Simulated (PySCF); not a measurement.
# How long does PBE0 take for C5H5S?

C5H5S (SMILES C#CC=C(C)[S-]) has 11 atoms, and is taken here with a charge of −1 and with spin multiplicity 1. An NMR calculation at the PBE0/pcSseg-1 level (134 basis functions) needed 18 s in PySCF, on 1 thread of an Intel Xeon at 2.6 GHz. Every run below took under a minute.

Neighbour distances: C–S 1.70 Å, C–C 1.21 to 1.51 Å, C–H 1.05 to 1.09 Å. NMR calculations with field gradients and a triplet excitation, run with PySCF 2.14.0 (with in-house routines). Settings: density fitting. Hardware for each run: 1 thread of an Intel Xeon at 2.6 GHz.
- HCTH407 (pcSseg-1, 134 functions; continuum solvent, tetrahydrofuran): 12 s; mean C shielding 89.1 ppm, mean H shielding 28.73 ppm, HOMO–LUMO gap 3.18 eV
- B3LYP (MINI, 39 functions): 3.4 s; mean C shielding 141.9 ppm, mean H shielding 28.26 ppm, HOMO–LUMO gap 3.86 eV
- PBE0 (pcSseg-1, 134 functions; also fields on a grid): 18 s; mean C shielding 88.1 ppm, mean H shielding 29.13 ppm, HOMO–LUMO gap 4.69 eV

No ratio to HCTH407/pcSseg-1 is drawn for B3LYP/MINI or PBE0/pcSseg-1, since the runs differ in settings.

Times are wall-clock times, each measured once on a shared host, where other jobs can slow it. Results belong to these settings; their convergence is not shown here.
